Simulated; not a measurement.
# GaAlSiNH3 at 2 levels of theory: results, times and hardware

GaAlSiNH3 has 7 atoms, and is taken here as neutral and with spin multiplicity 1. A run at the r²SCAN-D4/def2-SVP level (97 basis functions) took 3.6 s, on 1 thread of an Intel Xeon Platinum 8259CL (Cascade Lake). Every run below took under ten seconds.

Neighbour distances: Ga–Al 2.73 Å, Si–N 1.62 Å, Al–N 1.79 Å, Al–H 1.56 Å. No bond of normal length joins GaAlSiNH2 and H, which come within 1.97 Å. Single points, run with an electronic-structure code. Each run used 1 thread of an Intel Xeon Platinum 8259CL (Cascade Lake).
- r²SCAN-D4 (def2-SVP, 97 functions; no search from other starts): 3.6 s; energy −2512.76510 hartree
- HF (STO-3G, 44 functions): 3.3 s; energy −2480.87308 hartree

No ratio is drawn from the two times, since the runs differ in settings.

The r²SCAN-D4/def2-SVP run was launched with `dft run input.yaml --threads 1 --pin off --max-ram 2610MiB --events-out events.jsonl --progress --plain --runs-dir runs`.

Times are wall-clock times, each measured once on a shared host, where other jobs can slow it. The times of the program are those of a development build of December 2026. Unless noted, its times include a search for a lower state from other starts. Results belong to these settings; their convergence is not shown here.
